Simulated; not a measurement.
# Timings for C6H10FN: r²SCAN, CCSD(T) and more

C6H10FN (SMILES CCC1CC(N)=C1F) has 18 atoms, and is taken here as neutral and with spin multiplicity 1. A run at the CCSD(T)/def2-SVP level (162 basis functions) needed 2.2 min, on 2 threads of an Arm Neoverse V2.

Neighbour distances include: C–F 1.35 Å, C–N 1.38 Å, C–C 1.36 to 1.58 Å, N–H 1.02 Å. Single points, computed with an electronic-structure code. Each run used 2 threads of an Arm Neoverse V2.
- MP2 (def2-TZVPP, 388 functions; 8 frozen orbitals): 23 s; energy −388.46945 hartree, correlation energy −1.46081 hartree
- CCSD(T) (def2-SVP, 162 functions; 8 frozen orbitals): 2.2 min; energy −387.85496 hartree, correlation energy −1.28796 hartree

No ratio is drawn from the two times, since the runs differ in settings.

Another geometry was used too. Neighbour distances include: C–F 1.36 Å, C–N 1.38 Å, C–C 1.33 to 1.56 Å, N–H 1.01 Å. Single point, run with an electronic-structure code. Settings: def2-SVP (162 functions); no search from other starts. r²SCAN-D4 took 4.5 s on 2 threads of an Arm Neoverse V2. Result: energy −388.69922 hartree, HOMO–LUMO gap 5.52 eV.

The CCSD(T)/def2-SVP run was launched with `dft run input.yaml --threads 2 --pin off --max-ram 5220MiB --events-out events.jsonl --progress --plain --runs-dir runs`.

Each time is the wall time of a single run on a shared host, where other jobs can slow it. The program was a development build of December 2026, and later builds may differ in speed. Unless noted, its times include a search for a lower state from other starts. Results belong to these settings; their convergence is not shown here.
